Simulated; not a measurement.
# Timings for CH4AlBO: PBE, CCSD(T) and more

CH4AlBO has 8 atoms, and is taken here as neutral and with spin multiplicity 1. A run at the CCSD(T)/def2-TZVPP level (191 basis functions) needed 47 s, on 2 threads of an Arm Neoverse V2.

Neighbour distances include: Al–C 1.97 Å, B–O 1.21 Å, B–C 1.51 Å, Al–H 1.58 Å. Single points, run with an electronic-structure code. Settings: def2-TZVPP (191 functions). Each one ran with 2 threads of an Arm Neoverse V2.

| Method | Energy (hartree) | Correlation energy (hartree) | HOMO–LUMO gap (eV) | Wall time | Notes |
| --- | --- | --- | --- | --- | --- |
| PBE-D4 | −382.81570 | – | – | 2.1 s |  |
| r²SCAN-D4 | −383.02152 | – | – | 4.6 s |  |
| B3LYP-D4 | −383.17107 | – | – | 2.9 s |  |
| PBE0-D4 | −382.84766 | – | 6.82 | 3.0 s |  |
| ωB97M-V | −383.05712 | – | – | 9.0 s |  |
| CCSD(T) | −382.40579 | −0.62487 | – | 47 s | 8 frozen orbitals |

With matching settings and hardware, r²SCAN-D4 took about 2.2 times as long as PBE-D4, ωB97M-V about 4.3 times and CCSD(T) about 22 times.

The CCSD(T) run was launched with `dft run in.yaml --threads 2 --pin off --events-out ev --progress --plain --max-ram 4352MiB`.

Each time is the wall time of a single run on a shared host, where other jobs can slow it. The program was a development build of December 2026, and later builds may differ in speed. Unless noted, its times include a search for a lower state from other starts. The results hold for the settings shown, and need not be converged.
